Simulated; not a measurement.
# B107GeN108: results and run times by method

The system is a supercell of composition B107GeN108. A run at the HSE06 level (216 atoms, 1×1×1 shifted k mesh) took 2.1 min, on one NVIDIA GB200 GPU and 8 threads of an Arm Neoverse V2.

Cell: 216 atoms, edges of 10.817 Å, angles of 90°, 5.86 Å³ per atom. Single point with forces, populations and analysis of states, computed with an electronic-structure code. Settings: plane waves to 420 eV with PAW; a 1×1×1 shifted k mesh; spin-polarised; symmetry off. HSE06 took 2.1 min on one NVIDIA GB200 GPU and 8 threads of an Arm Neoverse V2. Result: gap 0.32 eV, largest force 0.234 eV/Å, net moment 1.00 μB.

At one k point in this cell, the results of HSE06 may be off.

Another structure of this composition, at the start: 216 atoms, edges of 12.930, 12.930 and 12.991 Å, angles of 90°, 90° and 120°, 8.71 Å³ per atom. Relaxation of the atoms, run with an electronic-structure code. Settings: plane waves to 420 eV with PAW (an earlier set); a 1×1×1 k mesh; spin-polarised; total moment held. PBE took 2.0 min on 8 threads of an AMD EPYC 9R45 (Zen 5). Result: gap 0.79 eV, net moment 1.00 μB.

The HSE06 run was launched with `dft run in.yaml --threads 8 --pin off --max-ram 118750MiB --runs-dir r --events-out ev --progress --plain --backend cuda --devices 0, --max-vram 170GiB`.

Each time is the wall time of a single run on a shared host, where other jobs can slow it. Other jobs may have used the GPU too. The program was a development build of December 2026, and later builds may differ in speed. With spin, its times can include a search for a lower state. Gaps lie between the cell's highest filled and lowest empty level on the k mesh. The results hold for the settings shown, and need not be converged.
